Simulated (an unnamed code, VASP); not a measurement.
# How long does HSE06 take for C64H?

The system is a supercell of composition C64H. A run at the HSE06 level (65 atoms, 1×1×1 k mesh) needed 9.4 min in VASP, on one NVIDIA H100 GPU and 4 MPI ranks on an AMD EPYC 7R13 (Zen 3).

Cell: 65 atoms, edges of 7.108 Å, angles of 90°, 5.52 Å³ per atom. Single points with forces and populations, run with the unnamed code. Settings: spin-polarised. Hardware for each run: one NVIDIA H100 GPU and 2 threads of an AMD EPYC 7R13 (Zen 3).
- PBE (plane waves to 420 eV with PAW; 1×1×1 shifted mesh; symmetry off; also analysis of states): gap 1.35 eV, largest force 0.042 eV/Å, net moment 1.00 μB
- PBEsol (plane waves to 420 eV with PAW; 3×3×3 mesh; also stress): gap 0.51 eV, largest force 0.222 eV/Å, net moment 1.00 μB
- r²SCAN (plane waves to 500 eV with PAW; 1×1×1 shifted mesh; symmetry off; also analysis of states): gap 2.11 eV, largest force 0.159 eV/Å, net moment 1.00 μB

No ratio to PBE is drawn for r²SCAN, since the runs differ in settings.

Cell: 65 atoms, edges of 7.108 Å, angles of 90°, 5.52 Å³ per atom. Its atoms' positions may differ from those above. Single points with forces, stress and populations, computed with VASP 6.6.1. Settings: plane waves to 520 eV with PAW (C, H); spin-polarised.
- PBEsol (2×2×2 shifted mesh; also fields on a grid): 13 min with 1 MPI rank on an Intel Xeon; gap 0.20 eV, pressure 4.8 GPa, largest force 0.326 eV/Å, net moment 0.90 μB
- HSE06 (1×1×1 mesh; PRECFOCK = Fast): 9.4 min on one NVIDIA H100 GPU and 4 MPI ranks on an AMD EPYC 7R13 (Zen 3); gap 1.78 eV, pressure 3.0 GPa, largest force 0.379 eV/Å, net moment 1.00 μB

No ratio is drawn from the two times, since the runs differ in hardware and settings. The time of HSE06 includes a first step with PBE, which took 2.8 min. A busy host probably lengthened the run of HSE06.

Each step of the HSE06 run was launched with `mpirun -np 4 vasp_gam > vasp.out`.

Each time is the wall time of a single run on a shared host, where other jobs can slow it. Other jobs may have used the GPU too. The unnamed code was a development build of December 2026. Gaps lie between the cell's highest filled and lowest empty level on the k mesh. The 1×1×1 mesh is coarse, and a denser one would cost more. The results hold for the settings shown, and need not be converged.
